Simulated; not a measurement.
# C2Ti2 at 8 levels of theory: results, times and hardware

C2Ti2 has 4 atoms, and is taken here as neutral and with spin multiplicity 3, which need not be its ground state. A run at the RPA@PBE/def2-TZVP level (152 basis functions) needed 17 s, on 2 threads of an Arm Neoverse V1, building on an earlier run.

Neighbour distances: Ti–Ti 2.46 Å, Ti–C 1.95 to 2.42 Å, C–C 1.29 Å. Single points, computed with an electronic-structure code. Settings: unrestricted; no search from other starts. Each one ran with 2 threads of an Arm Neoverse V1.

| Method | Basis | Energy (hartree) | Correlation energy (hartree) | Wall time | Notes |
| --- | --- | --- | --- | --- | --- |
| PBE-D4 | def2-TZVP (152 functions) | −1774.43278 | – | 19 s | started from an earlier run |
| revPBE-D4 | def2-TZVP (152 functions) | −1774.76488 | – | 22 s | started from an earlier run |
| r²SCAN-D4 | def2-TZVP (152 functions) | −1774.84848 | – | 55 s | started from an earlier run |
| HF | 6-31G (72 functions) | −1772.17001 | – | 8.5 s |  |
| B3LYP-D4 | def2-TZVP (152 functions) | −1774.97635 | – | 36 s | started from an earlier run |
| HSE06-D4 | def2-TZVP (152 functions) | −1774.42364 | – | 33 s | started from an earlier run |
| PBE0-D4 | def2-TZVP (152 functions) | −1774.44344 | – | 31 s | started from an earlier run |
| RPA@PBE | def2-TZVP (152 functions) | −1773.77732 | −1.62297 | 17 s | 12 frozen orbitals; started from an earlier run |

No ratio to PBE-D4/def2-TZVP is drawn for the higher levels, because of a start from an earlier run. ⟨S²⟩ of the unrestricted determinant reaches 3.77, against 2.00 for a pure spin state.

The RPA@PBE/def2-TZVP run was launched with `dft run in.yaml --threads 2 --pin off --events-out ev --progress --plain --max-ram 4352MiB`.

Each time is the wall time of a single run on a shared host, where other jobs can slow it. The program was a development build of December 2026, and later builds may differ in speed. Results belong to these settings; their convergence is not shown here.
